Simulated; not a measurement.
# Si127C128N: results and run times by method

The system is a supercell of composition Si127C128N with a charge of +1 per cell. A run at the HSE06 level (256 atoms, 1×1×1 shifted k mesh) needed 4.2 min, on one NVIDIA GB300 GPU and 8 threads of an Arm Neoverse V2.

Cell: 256 atoms, edges of 12.312, 10.663 and 20.152 Å, angles of 90°, 10.33 Å³ per atom. Single points with forces, populations and analysis of states, computed with an electronic-structure code. Settings: a 1×1×1 shifted k mesh; no spin polarisation; symmetry off.
- LDA (plane waves to 420 eV with PAW): 20 s on one NVIDIA H100 GPU and 4 threads of an AMD EPYC 7R13 (Zen 3); gap 1.90 eV, largest force 0.047 eV/Å
- PBE (plane waves to 420 eV with PAW): 20 s on one NVIDIA H100 GPU and 4 threads of an AMD EPYC 7R13 (Zen 3); gap 1.93 eV, largest force 0.198 eV/Å
- r²SCAN (plane waves to 500 eV with PAW): 30 s on one NVIDIA H100 GPU and 4 threads of an AMD EPYC 7R13 (Zen 3); gap 2.21 eV, largest force 0.456 eV/Å
- HSE06 (plane waves to 420 eV with PAW): 4.2 min on one NVIDIA GB300 GPU and 8 threads of an Arm Neoverse V2; gap 2.92 eV, largest force 0.097 eV/Å
- PBE0 (plane waves to 420 eV with PAW): 6.0 min on one NVIDIA H100 GPU and 4 threads of an AMD EPYC 7R13 (Zen 3); gap 3.67 eV, largest force 0.102 eV/Å

No ratio to PBE is drawn for r²SCAN, HSE06 or PBE0, because of different hardware or settings or a GPU on a shared host. From PBE to HSE06 the gap goes from 1.93 to 2.92 eV.

The HSE06 run was launched with `dft run in.yaml --threads 8 --pin off --max-ram 118750MiB --runs-dir r --events-out ev --progress --plain --backend cuda --devices 0,`.

Times are wall-clock times, each measured once on a shared host, where other jobs can slow it. Other jobs may have used the GPU too. The program was a development build of December 2026, and later builds may differ in speed. Gaps lie between the cell's highest filled and lowest empty level on the k mesh. The results hold for the settings shown, and need not be converged.
